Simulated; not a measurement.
# What PBE and r²SCAN cost for NaBaP

The system is a crystal of composition NaBaP. A run at the r²SCAN level (9 atoms, 3×3×4 k mesh) took 35 s, on 1 thread of an AMD EPYC 7R43 (Zen 3). Every run below took under five minutes.

Starting cell: 9 atoms, space group P-62m, edges of 7.969, 7.969 and 4.699 Å, angles of 90°, 90° and 120°, 28.71 Å³ per atom. Relaxation of cell and atoms, computed with an electronic-structure code. Settings: plane waves to 420 eV with PAW; a 6×6×6 k mesh; no spin polarisation. PBE took 79 s on 1 thread of an Arm Neoverse V2. Result: relaxed volume 28.66 Å³/atom, gap 0.91 eV.

Another cell: 9 atoms, space group P-62m, edges of 7.949, 7.949 and 4.681 Å, angles of 90°, 90° and 60°, 28.46 Å³ per atom. Single point with forces, stress and fields on a grid, computed with an electronic-structure code. Settings: plane waves to 500 eV with PAW; a 3×3×4 k mesh; no spin polarisation. r²SCAN took 35 s on 1 thread of an AMD EPYC 7R43 (Zen 3). Result: gap 1.24 eV, pressure 0.0 GPa, largest force 0.073 eV/Å.

The r²SCAN run was launched with `dft run input.yaml --threads 1 --pin off --max-ram 2560MiB --backend cpu --events-out ev --progress --plain --runs-dir out`.

Each time is the wall time of a single run on a host shared with other jobs, which makes it rough. The program was a development build of December 2026, and later builds may differ in speed. Gaps are read on the k mesh, which can miss the band edges. The results hold for the settings shown, and need not be converged.
